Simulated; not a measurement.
# How long does CCSD(T) take for Cu2Al?

Cu2Al has 3 atoms, and is taken here as neutral and with spin multiplicity 2. A run at the CCSD(T)/def2-TZVPD level (139 basis functions) needed 16 s, on 4 threads of an AMD EPYC 9R45 (Zen 5), building on an earlier run. Every run below took under a minute.

Neighbour distances: Cu–Cu 2.35 Å, Cu–Al 2.48 Å. Single points, computed with an electronic-structure code. Settings: unrestricted; no search from other starts. Each run used 4 threads of an AMD EPYC 9R45 (Zen 5).

| Method | Basis | Energy (hartree) | Correlation energy (hartree) | Wall time | Notes |
| --- | --- | --- | --- | --- | --- |
| PBE-D4 | def2-TZVP (127 functions) | −3522.87957 | – | 0.70 s | started from an earlier run |
| revPBE-D4 | def2-TZVP (127 functions) | −3523.25215 | – | 0.75 s | started from an earlier run |
| r²SCAN-D4 | def2-TZVP (127 functions) | −3523.42723 | – | 2.0 s | started from an earlier run |
| HF | 6-31G (67 functions) | −3519.07726 | – | 0.45 s |  |
| BHLYP-D4 | def2-TZVP (127 functions) | −3523.34645 | – | 1.5 s | started from an earlier run |
| r²SCAN0-D4 | def2-TZVP (127 functions) | −3523.30397 | – | 3.0 s | started from an earlier run |
| r²SCANh-D4 | def2-TZVP (127 functions) | −3523.37629 | – | 2.4 s | started from an earlier run |
| PBE-QIDH | def2-TZVP (127 functions) | −3522.19655 | – | 2.4 s | 23 frozen orbitals; started from an earlier run |
| MP2 | def2-TZVP (127 functions) | −3520.67973 | −0.92507 | 3.1 s | 23 frozen orbitals; started from an earlier run |
| RPA@PBE | def2-TZVP (127 functions) | −3520.84653 | −1.20904 | 1.4 s | 23 frozen orbitals; started from an earlier run |
| CCSD(T) | def2-TZVPD (139 functions) | −3520.62359 | −0.86792 | 16 s | 23 frozen orbitals; started from an earlier run |

No ratio to PBE-D4/def2-TZVP is drawn for the higher levels, because of different settings or a start from an earlier run. ⟨S²⟩ of the unrestricted determinant reaches 1.16, against 0.75 for a pure spin state. The T1 diagnostic reaches 0.058, so coupled cluster is less dependable here than usual.

The CCSD(T)/def2-TZVPD run was launched with `dft run in.yaml --threads 4 --pin off --events-out ev --progress --plain --max-ram 3916MiB`.

Each time is the wall time of a single run on a shared host, where other jobs can slow it. The times of the program are those of a development build of December 2026. Results belong to these settings; their convergence is not shown here.
